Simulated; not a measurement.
How long does HSE06 take for Mo24S46?

The system is a supercell of composition Mo24S46 with a charge of +3 per cell. A run at the HSE06 level (70 atoms, 1×1×1 shifted k mesh) needed 87 s, on one NVIDIA H100 GPU and 4 threads of an AMD EPYC 7R13 (Zen 3), building on an earlier run. Every run below took under five minutes.

Cell: 70 atoms, edges of 10.816, 10.816 and 12.083 Å, angles of 90°, 90° and 120°, 17.49 Å³ per atom. Single points with forces, run with an electronic-structure code. Settings: spin-polarised; total moment held. Each run used one NVIDIA H100 GPU and 4 threads of an AMD EPYC 7R13 (Zen 3).

Method  Basis                         k mesh         Gap (eV)  Largest force (eV/Å)  Net moment (μB)  Wall time  Notes
PBE     PAW (an earlier set), 420 eV  2×2×2 shifted  none      0.182                 1.00             28 s       started from an earlier run; also populations, field gradients and analysis of states
r²SCAN  PAW (an earlier set), 500 eV  1×1×1 shifted  0.18      0.269                 1.00             20 s
HSE06   PAW (an earlier set), 420 eV  1×1×1 shifted  –         0.782                 –                87 s       started from an earlier run; also populations, field gradients and analysis of states

No ratio to PBE is drawn for r²SCAN or HSE06, since the runs differ in settings. At one k point in this cell, the results of HSE06 may be off.

Each time is the wall time of a single run on a host shared with other jobs, which makes it rough. Other jobs may have used the GPU too. The times of the program are those of a development build of December 2026. With spin, its times can include a search for a lower state. Gaps lie between the cell's highest filled and lowest empty level on the k mesh. Results belong to these settings; their convergence is not shown here.
